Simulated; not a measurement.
# Timings for CS2Si: HF and r²SCAN

CS2Si (SMILES [Si]=C=S=S) has 4 atoms, and is taken here as neutral and with spin multiplicity 3, which need not be its ground state. A run at the r²SCAN-D4/def2-SVP level (68 basis functions) needed 4.2 s, on 1 thread of an Arm Neoverse V2. Every run below took under ten seconds.

Neighbour distances: S–S 2.00 Å, C–S 1.68 Å, Si–C 1.77 Å. Single points, run with an electronic-structure code. Settings: unrestricted. Each one ran with 1 thread of an Arm Neoverse V2.
- r²SCAN-D4 (def2-SVP, 68 functions; no search from other starts): 4.2 s; energy −1123.36850 hartree
- HF (STO-3G, 32 functions): 1.9 s; energy −1109.19393 hartree

No cost ratio is given, since the runs differ in settings. ⟨S²⟩ of the unrestricted determinant reaches 2.75, against 2.00 for a pure spin state.

The r²SCAN-D4/def2-SVP run was launched with `dft run input.yaml --threads 1 --pin off --max-ram 2610MiB --events-out events.jsonl --progress --plain --runs-dir runs`.

Times are wall-clock times, each measured once on a shared host, where other jobs can slow it. The times of the program are those of a development build of December 2026. Unless noted, its times include a search for a lower state from other starts. The results hold for the settings shown, and need not be converged.
